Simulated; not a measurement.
# BSbH4TeO: results and run times by method

BSbH4TeO has 8 atoms, and is taken here as neutral and with spin multiplicity 1. A run at the CCSD(T)/def2-TZVPP level (218 basis functions) finished in 3.8 min, on 4 threads of an Arm Neoverse V1. Every run below took under five minutes.

Neighbour distances include: Sb–Te 2.85 Å, Sb–O 1.97 Å, B–Te 2.34 Å, B–Sb 2.23 Å. Single points, run with an electronic-structure code. Settings: core potential. Each one ran with 4 threads of an Arm Neoverse V1.

| Method | Basis | Energy (hartree) | Correlation energy (hartree) | HOMO–LUMO gap (eV) | Dipole (D) | Wall time | Notes |
| --- | --- | --- | --- | --- | --- | --- | --- |
| BLYP-D4 | def2-TZVPP (218 functions) | −610.71410 | – | 2.75 | – | 2.2 s |  |
| revPBE-D4 | def2-TZVPP (218 functions) | −610.91269 | – | 2.83 | – | 2.0 s |  |
| B97M-V | def2-TZVPP (218 functions) | −610.80214 | – | 3.18 | – | 10 s |  |
| r²SCAN-D4 | def2-TZVPP (218 functions) | −610.97494 | – | 3.11 | 2.51 | 5.5 s | also forces |
| HSE06-D4 | def2-TZVPP (218 functions) | −610.72503 | – | 3.72 | – | 3.3 s |  |
| PBE0-D4 | def2-TZVPP (218 functions) | −610.73413 | – | 4.47 | – | 3.0 s |  |
| r²SCAN0-D4 | def2-TZVPP (218 functions) | −610.89960 | – | 4.65 | – | 4.8 s |  |
| PBE-QIDH | def2-TZVPP (218 functions) | −610.34789 | – | – | – | 6.5 s | 10 frozen orbitals |
| MP2 | def2-QZVPP (398 functions) | −609.80896 | −1.61298 | – | – | 18 s | 10 frozen orbitals |
| RPA@PBE | def2-TZVPP (218 functions) | −609.79714 | −1.66812 | – | – | 8.0 s | 10 frozen orbitals |
| CCSD(T) | def2-TZVPP (218 functions) | −609.38983 | −1.20346 | – | – | 3.8 min | 10 frozen orbitals |

With matching settings and hardware, PBE-QIDH/def2-TZVPP took about 2.9 times as long as BLYP-D4/def2-TZVPP, RPA@PBE/def2-TZVPP about 3.6 times and CCSD(T)/def2-TZVPP about 100 times. No ratio to BLYP-D4/def2-TZVPP is drawn for r²SCAN-D4/def2-TZVPP or MP2/def2-QZVPP, since the runs differ in settings.

Each time is the wall time of a single run on a shared host, where other jobs can slow it. The times of the program are those of a development build of December 2026. Unless noted, its times include a search for a lower state from other starts. Results belong to these settings; their convergence is not shown here.
